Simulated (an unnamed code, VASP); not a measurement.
# What PBE and HSE06 cost for BSi23O47

The system is a supercell of composition BSi23O47 with a charge of +1 per cell. A run at the HSE06 level (71 atoms, 1×1×1 k mesh) needed 10 min in VASP, on one NVIDIA H100 GPU and 4 MPI ranks on an AMD EPYC 7R13 (Zen 3).

Cell: 71 atoms, edges of 10.042, 10.042 and 11.019 Å, angles of 90°, 90° and 120°, 13.55 Å³ per atom. Single points with forces and stress, computed with VASP 6.6.1. Settings: a 1×1×1 k mesh; no spin polarisation.
- PBE (plane waves to 520 eV with PAW (B, O, Si); also fields on a grid): 6.7 min with 1 MPI rank on an AMD EPYC (Zen 5); largest force 0.049 eV/Å
- r²SCAN (plane waves to 580 eV with PAW (B, O, Si)): 18 min with 1 MPI rank on an Intel Xeon Platinum 8488C (Sapphire Rapids); largest force 0.443 eV/Å
- HSE06 (plane waves to 520 eV with PAW (B, O, Si); PRECFOCK = Fast): 10 min on one NVIDIA H100 GPU and 4 MPI ranks on an AMD EPYC 7R13 (Zen 3); largest force 0.545 eV/Å

No ratio to PBE is drawn for r²SCAN or HSE06, since the runs differ in hardware and settings. The times of r²SCAN and HSE06 include a first step with PBE, which took 5.7 min and 3.2 min. A busy host probably lengthened the run of HSE06.

The cell is the same as above. Single points with forces, run with the unnamed code. Settings: no spin polarisation. Each one ran with 8 threads of an Intel Xeon 6975P-C (Granite Rapids).
- PBE (plane waves to 420 eV with PAW (an earlier set); 2×2×2 shifted mesh; started from an earlier run; also populations and analysis of states): gap 5.39 eV, largest force 0.029 eV/Å
- r²SCAN (plane waves to 500 eV with PAW (an earlier set); 1×1×1 mesh): gap 5.71 eV, largest force 0.438 eV/Å
- HSE06 (plane waves to 420 eV with PAW (an earlier set); 1×1×1 mesh; started from an earlier run; also populations and analysis of states): gap 6.91 eV, largest force 0.523 eV/Å

No ratio to PBE is drawn for r²SCAN or HSE06, since the runs differ in settings.

Each step of the HSE06 (VASP) run was launched with `mpirun -np 4 vasp_gam > vasp.out`.

Times are wall-clock times, each measured once on a shared host, where other jobs can slow it. Other jobs may have used the GPU too. Gaps lie between the cell's highest filled and lowest empty level on the k mesh. The 1×1×1 mesh is coarse, and a denser one would cost more. Results belong to these settings; their convergence is not shown here.
